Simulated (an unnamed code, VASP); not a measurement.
# The cost of calculations on MoSi2

The system is a crystal of composition MoSi2. A run at the HSE06 level (9 atoms, 6×6×2 k mesh) took 3.1 min in the unnamed code, on 4 threads of an Intel Xeon Platinum 8259CL (Cascade Lake).

Cell: 9 atoms, space group P6_222, edges of 4.584, 4.584 and 6.577 Å, angles of 90°, 90° and 120°, 13.30 Å³ per atom. Single points with forces, stress and bands on a path, run with the unnamed code. Settings: no spin polarisation.

| Method | Basis | k mesh | Gap (eV) | Pressure (GPa) | Largest force (eV/Å) | Wall time | Hardware | Notes |
| --- | --- | --- | --- | --- | --- | --- | --- | --- |
| PBE | PAW, 420 eV | 6×6×4 | 0.05 | 3.8 | 0.010 | 7.8 s | 4 threads, Intel Xeon Platinum 8259CL (Cascade Lake) | also fields on a grid |
| r²SCAN | PAW, 500 eV | 6×6×4 | 0.16 | 0.0 | 0.002 | 7.8 s | 4 threads, Intel Xeon Platinum 8259CL (Cascade Lake) |  |
| HSE06 | PAW, 420 eV | 6×6×2 | 0.54 | −2.2 | 0.013 | 3.1 min | 4 threads, Intel Xeon Platinum 8259CL (Cascade Lake) | also fields on a grid |
| HSE06 | PAW, 420 eV | 6×6×2 | 0.54 | −2.2 | 0.013 | 3.3 min | 1 × NVIDIA H100 + 1 thread, AMD EPYC 7R13 (Zen 3) |  |
| PBE0 | PAW, 420 eV | 6×6×2 | 1.17 | −2.5 | 0.003 | 3.2 min | 4 threads, Intel Xeon Platinum 8259CL (Cascade Lake) | also fields on a grid |

No ratio to PBE is drawn for the higher levels, since the runs differ in hardware or settings.

Starting cell: 9 atoms, space group P6_222, edges of 4.585, 4.585 and 6.580 Å, angles of 90°, 90° and 120°, 13.31 Å³ per atom. Relaxations of cell and atoms, run with VASP 6.6.1. Settings: plane waves to 600 eV with PAW (Mo_sv, Si); a 7×7×4 k mesh; no spin polarisation. Each run used 1 MPI rank on a virtual AMD Turin.

| Method | Relaxed volume (Å³/atom) | Gap (eV) |
| --- | --- | --- |
| revPBE-D3(BJ) | 12.79 | 0.27 |
| r²SCAN | 13.32 | 0.37 |

The cell relaxes to 13.32 Å³ per atom with r²SCAN, against 12.79 with revPBE-D3(BJ).

The HSE06 (CPU) run was launched with `dft run input.yaml --threads 4 --pin off --max-ram 7372MiB --backend cpu --events-out ev --progress --plain --runs-dir out`.

Each time is the wall time of a single run on a shared host, where other jobs can slow it. Other jobs may have used the GPU too. The unnamed code was a development build of December 2026, and later builds may differ in speed. Gaps are read on the k mesh, which can miss the band edges. Results belong to these settings; their convergence is not shown here.
